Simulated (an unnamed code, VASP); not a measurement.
# What PBE and HSE06 cost for BBi

The system is a crystal of composition BBi. A run at the HSE06 level (2 atoms, 6×6×6 k mesh) needed 74 min in VASP, with 1 MPI rank on an AMD EPYC 7R13 (Zen 3).

Cell: 2 atoms, space group Fm-3m, edges of 3.715 Å, angles of 60°, 18.13 Å³ per atom. Single points, run with VASP 6.6.1. Settings: plane waves to 520 eV with PAW (B, Bi_d); a 6×6×6 k mesh; no spin polarisation. Hardware for each run: 1 MPI rank on an AMD EPYC 7R13 (Zen 3).

| Method | Gap (eV) | Pressure (GPa) | Wall time | Notes |
| --- | --- | --- | --- | --- |
| PBE | none | 1.3 | 26 s | also fields on a grid |
| r²SCAN | none | 0.5 | 97 s |  |
| HSE06 | none | −1.3 | 74 min |  |

No ratio to PBE is drawn for r²SCAN or HSE06, since the runs differ in settings. The times of r²SCAN and HSE06 include a first step with PBE, which took 18 s and 11 s.

The cell is the same as above. Single points with forces and stress, computed with the unnamed code. Settings: no spin polarisation. Each run used 2 threads of an Arm Neoverse N1.

| Method | Basis | k mesh | Gap (eV) | Pressure (GPa) | Notes |
| --- | --- | --- | --- | --- | --- |
| PBE | PAW, 420 eV | 8×8×8 | none | 0.9 | also bands on a path and fields on a grid |
| r²SCAN | PAW, 500 eV | 8×8×8 | none | 0.0 | also bands on a path |
| HSE06 | PAW, 420 eV | 6×6×6 | none | −1.3 |  |

No ratio to PBE is drawn for r²SCAN or HSE06, since the runs differ in settings.

Starting cell: 2 atoms, space group Fm-3m, edges of 3.681 Å, angles of 60°, 17.63 Å³ per atom. Relaxation of cell and atoms, computed with VASP 6.6.1. Settings: plane waves to 600 eV with PAW (B, Bi_d); an 8×8×8 k mesh; no spin polarisation. r²SCAN+rVV10 took 5.1 min with 1 MPI rank on an AMD EPYC 7R43 (Zen 3). Result: relaxed volume 17.98 Å³/atom, no gap.

The time of r²SCAN+rVV10 includes a first step with PBE, which took 14 s.

Each step of the HSE06 (VASP) run was launched with `mpirun -np 1 vasp_std > vasp.out`.

Times are wall-clock times, each measured once on a host shared with other jobs, which makes it rough. The results hold for the settings shown, and need not be converged.
